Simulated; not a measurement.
SiH3F2: results and run times by method

SiH3F2 has 6 atoms, and is taken here as neutral and with spin multiplicity 2. A geometry optimisation at the B3LYP/def2-SVP level (61 basis functions) took 74 s, on 1 thread of an Arm Neoverse V1. Every run below took under five minutes.

Neighbour distances at the start: Si–F 1.61 Å, Si–H 1.49 Å. No bond of normal length joins SiH3F and F, which come within 2.34 Å. Geometry optimisation, computed with an electronic-structure code. Settings: def2-SVP (61 functions); unrestricted. B3LYP took 74 s on 1 thread of an Arm Neoverse V1. Result: energy −490.67674 hartree, dipole 1.87 D.

Neighbour distances at the start: Si–F 1.62 Å, Si–H 1.50 Å. No bond of normal length joins SiH3F and F, which come within 2.33 Å. Geometry optimisation, run with an electronic-structure code. Settings: def2-SVP (61 functions); unrestricted. PBE took 71 s on 1 thread of an Arm Neoverse V2. Result: energy −490.39025 hartree, dipole 1.52 D.

The B3LYP run was launched with:
    dft run input.yaml --threads 1 --pin off --max-ram 2048MiB --backend cpu --events-out ev --progress --plain --runs-dir out

Times are wall-clock times, each measured once on a shared host, where other jobs can slow it. The times of the program are those of a development build of December 2026. Unless noted, its times include a search for a lower state from other starts. Results belong to these settings; their convergence is not shown here.
